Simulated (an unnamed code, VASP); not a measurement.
# The cost of calculations on BaBr2

The system is a crystal of composition BaBr2. A run at the G₀W₀@PBE level (3 atoms, 4×4×4 k mesh) took 25 min in the unnamed code, on 2 threads of an Arm Neoverse V1.

Cell: 3 atoms, space group Fm-3m, edges of 5.417 Å, angles of 60°, 37.47 Å³ per atom. Single points, computed with the unnamed code. Settings: no spin polarisation.

| Method | Basis | k mesh | Gap (eV) | Pressure (GPa) | Wall time | Hardware | Notes |
| --- | --- | --- | --- | --- | --- | --- | --- |
| PBE | PAW, 420 eV | 6×6×6 | 4.68 | 1.1 | 2.1 s | 2 threads, Arm Neoverse V2 | also forces, stress and bands on a path |
| r²SCAN | PAW, 500 eV | 4×4×4 | 5.24 | 0.7 | 3.1 s | 4 threads, Arm Neoverse N1 | also forces and stress |
| HSE06 | PAW, 420 eV | 4×4×4 | 5.80 | 0.7 | 39 s | 4 threads, Arm Neoverse V1 | also forces, stress and bands on a path |
| G₀W₀@HSE06 | PAW, 420 eV | 4×4×4 | 7.10 | – | 11 min | 2 threads, Arm Neoverse V1 | 422 empty bands; screening to 140 eV; contour deformation |
| G₀W₀@LDA | PAW, 420 eV | 4×4×4 | 6.43 | – | 5.3 min | 2 threads, Arm Neoverse V1 | 422 empty bands; screening to 140 eV; contour deformation |
| G₀W₀@PBE | PAW, 420 eV | 4×4×4 | 6.67 | – | 25 min | 2 threads, Arm Neoverse V1 | 776 empty bands; screening to 210 eV; contour deformation |

No ratio to PBE is drawn for the higher levels, since the runs differ in hardware and settings. The 7.10 eV of G₀W₀@HSE06 is a quasiparticle gap; its starting point has 5.80 eV.

The cell is the same as above. Single points with forces, stress and fields on a grid, run with VASP 6.6.1. Settings: a 4×4×4 k mesh; no spin polarisation.

| Method | Basis | Gap (eV) | Pressure (GPa) |
| --- | --- | --- | --- |
| LDA | PAW (Ba_sv, Br), 500 eV | 4.24 | −1.5 |
| HF | PAW (Ba_sv, Br), 400 eV | 12.06 | 4.3 |
| HSE06 | PAW (Ba_sv, Br), 400 eV | 5.75 | 1.0 |

The G₀W₀@PBE run was launched with `dft run input.yaml --threads 2 --pin off --max-ram 3686MiB --backend cpu --events-out ev --progress --plain --runs-dir out`.

Each time is the wall time of a single run on a shared host, where other jobs can slow it. The times of the unnamed code are those of a development build of December 2026. Gaps are read on the k mesh, which can miss the band edges. Results belong to these settings; their convergence is not shown here.
